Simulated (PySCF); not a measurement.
# C5H9F3: results and run times by method

C5H9F3 (SMILES CC(F)C(C)(F)CF) has 17 atoms, and is taken here as neutral and with spin multiplicity 1. A TDDFT calculation at the PBE0/def2-SVPD level (241 basis functions) finished in 38 s in PySCF, on 1 thread of an Intel Xeon 6975P-C (Granite Rapids).

Neighbour distances: C–F 1.37 to 1.39 Å, C–C 1.52 to 1.55 Å, C–H 1.09 to 1.10 Å. TDDFT calculations with polarisability, run with PySCF 2.14.0 (with in-house routines). Settings: def2-SVPD (241 functions); density fitting. Hardware for each run: 1 thread of an Intel Xeon 6975P-C (Granite Rapids).
- LDA (3 singlets and 2 triplets; Tamm–Dancoff): 22 s; lowest singlet excitation 7.61 eV, HOMO–LUMO gap 7.58 eV
- PBE0 (6 singlets and 2 triplets; also fields on a grid): 38 s; lowest singlet excitation 8.72 eV, HOMO–LUMO gap 9.81 eV

No cost ratio is given, since the runs differ in settings.

Each time is the wall time of a single run on a shared host, where other jobs can slow it. Results belong to these settings; their convergence is not shown here.
